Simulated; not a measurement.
# What PBE and CCSD(T) cost for Al2H3O4

Al2H3O4 has 9 atoms, and is taken here as neutral and with spin multiplicity 2. A run at the CCSD(T)/def2-TZVPP level (250 basis functions) took 8.0 s, on one NVIDIA H100 GPU and 4 threads of an AMD EPYC 7R13 (Zen 3). Every run below took under a minute.

Neighbour distances: Al–O 1.68 to 1.70 Å, O–H 0.96 Å. The geometry need not be a minimum. Single points, run with an electronic-structure code. Settings: unrestricted.

| Method | Basis | Energy (hartree) | Correlation energy (hartree) | Wall time | Hardware | Notes |
| --- | --- | --- | --- | --- | --- | --- |
| BLYP-D4 | def2-TZVPP (250 functions) | −787.96359 | – | 2.5 s | 4 threads, AMD EPYC 7R13 (Zen 3) |  |
| PBE-D4 | def2-TZVPP (250 functions) | −787.39185 | – | 2.8 s | 4 threads, AMD EPYC 7R13 (Zen 3) |  |
| B97M-V | def2-TZVPP (250 functions) | −787.76163 | – | 8.5 s | 4 threads, AMD EPYC 7R13 (Zen 3) |  |
| r²SCAN-D4 | def2-TZVPP (250 functions) | −787.78794 | – | 5.5 s | 4 threads, AMD EPYC 7R13 (Zen 3) |  |
| B3LYP-D4 | def2-TZVPP (250 functions) | −788.03593 | – | 3.9 s | 4 threads, AMD EPYC 7R13 (Zen 3) |  |
| PBE0-D4 | def2-TZVPP (250 functions) | −787.43123 | – | 4.1 s | 4 threads, AMD EPYC 7R13 (Zen 3) |  |
| ωB97M-V | def2-TZVPP (250 functions) | −787.86585 | – | 11 s | 4 threads, AMD EPYC 7R13 (Zen 3) |  |
| B2PLYP | def2-TZVPP (250 functions) | −787.56836 | – | 6.5 s | 4 threads, AMD EPYC 7R13 (Zen 3) | 14 frozen orbitals |
| MP2 | def2-QZVPP (458 functions) | −786.67996 | −1.17285 | 4.1 s | 1 × NVIDIA H100 + 4 threads, AMD EPYC 7R13 (Zen 3) | 14 frozen orbitals |
| RPA@PBE | def2-TZVPP (250 functions) | −787.05852 | −1.65593 | 7.0 s | 4 threads, AMD EPYC 7R13 (Zen 3) | 14 frozen orbitals |
| CCSD(T) | def2-TZVPP (250 functions) | −786.60531 | −1.12855 | 8.0 s | 1 × NVIDIA H100 + 4 threads, AMD EPYC 7R13 (Zen 3) | 14 frozen orbitals |

No ratio to PBE-D4/def2-TZVPP is drawn for the higher levels, because of different hardware or settings or searches for a lower state.

Neighbour distances at the start: Al–Al 2.73 Å, Al–O 1.70 to 1.73 Å, O–H 0.95 to 0.96 Å. Geometry optimisation, computed with an electronic-structure code. Settings: def2-TZVP (216 functions); unrestricted. PBE0-D4 took 55 s on one NVIDIA H100 GPU and 4 threads of an AMD EPYC 7R13 (Zen 3). Result: energy −787.42589 hartree, dipole 1.67 D.

The CCSD(T)/def2-TZVPP run was launched with `dft run in.yaml --threads 4 --pin off --events-out ev --progress --plain --max-ram 46080MiB --backend cuda --devices 0, --max-vram 37GiB`.

Times are wall-clock times, each measured once on a shared host, where other jobs can slow it. Other jobs may have used the GPU too. The program was a development build of December 2026, and later builds may differ in speed. Unless noted, its times include a search for a lower state from other starts. Results belong to these settings; their convergence is not shown here.
